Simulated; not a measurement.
# C4H5FSSi: results and run times by method

C4H5FSSi (SMILES Fc1csc([SiH3])c1) has 12 atoms, and is taken here as neutral and with spin multiplicity 1. A run at the CCSD(T)/def2-SVP level (131 basis functions) took 61 s, on 2 threads of an Intel Xeon at 2.5 GHz (Skylake/Cascade Lake).

Neighbour distances include: C–S 1.73 to 1.74 Å, Si–C 1.87 Å, C–F 1.33 Å, C–C 1.37 to 1.42 Å. Single points, computed with an electronic-structure code. Each one ran with 2 threads of an Intel Xeon at 2.5 GHz (Skylake/Cascade Lake).
- MP2 (def2-TZVPP, 309 functions; 15 frozen orbitals): 37 s; energy −941.55471 hartree, correlation energy −1.17519 hartree
- CCSD(T) (def2-SVP, 131 functions; 15 frozen orbitals): 61 s; energy −940.85972 hartree, correlation energy −1.02020 hartree

No ratio is drawn from the two times, since the runs differ in settings.

Another geometry was used too. Neighbour distances include: C–S 1.71 to 1.74 Å, Si–C 1.88 Å, C–F 1.34 Å, C–C 1.36 to 1.41 Å. Single point, computed with an electronic-structure code. Settings: def2-SVP (131 functions); no search from other starts. r²SCAN-D4 took 7.0 s on 2 threads of an Intel Xeon at 2.5 GHz (Skylake/Cascade Lake). Result: energy −942.34702 hartree, HOMO–LUMO gap 4.50 eV.

The CCSD(T)/def2-SVP run was launched with `dft run input.yaml --threads 2 --pin off --max-ram 5220MiB --events-out events.jsonl --progress --plain --runs-dir runs`.

Times are wall-clock times, each measured once on a shared host, where other jobs can slow it. The times of the program are those of a development build of December 2026. Unless noted, its times include a search for a lower state from other starts. Results belong to these settings; their convergence is not shown here.
